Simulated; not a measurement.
# How long does CCSD(T) take for C4H3Li?

C4H3Li (SMILES [Li][C]#CC=C) has 8 atoms, and is taken here as neutral and with spin multiplicity 1. A run at the CCSD(T)/def2-TZVP level (156 basis functions) needed 33 s, on 2 threads of an Intel Xeon at 2.5 GHz (Skylake/Cascade Lake).

Neighbour distances: C–C 1.23 to 1.42 Å, Li–C 1.88 Å, C–H 1.08 to 1.09 Å. Single points, computed with an electronic-structure code. Each run used 2 threads of an Intel Xeon at 2.5 GHz (Skylake/Cascade Lake).

| Method | Basis | Energy (hartree) | Correlation energy (hartree) | HOMO–LUMO gap (eV) | Dipole (D) | Wall time | Notes |
| --- | --- | --- | --- | --- | --- | --- | --- |
| PBE0 | def2-TZVPD (192 functions) | −161.50583 | – | 4.53 | 6.37 | 14 s | also forces |
| CCSD(T) | def2-TZVP (156 functions) | −161.35319 | −0.70895 | – | – | 33 s | 4 frozen orbitals |

No ratio is drawn from the two times, since the runs differ in settings.

Another geometry was used too. Neighbour distances: C–C 1.22 to 1.42 Å, Li–C 1.85 Å, C–H 1.08 to 1.09 Å. Single point, run with an electronic-structure code. Settings: def2-SVP (80 functions); no search from other starts. r²SCAN-D4 took 2.5 s on 2 threads of an Intel Xeon at 2.5 GHz (Skylake/Cascade Lake). Result: energy −161.43880 hartree.

The CCSD(T)/def2-TZVP run was launched with `dft run input.yaml --threads 2 --pin off --max-ram 4350MiB --events-out events.jsonl --progress --plain --runs-dir runs`.

Times are wall-clock times, each measured once on a shared host, where other jobs can slow it. The times of the program are those of a development build of December 2026. Unless noted, its times include a search for a lower state from other starts. Results belong to these settings; their convergence is not shown here.
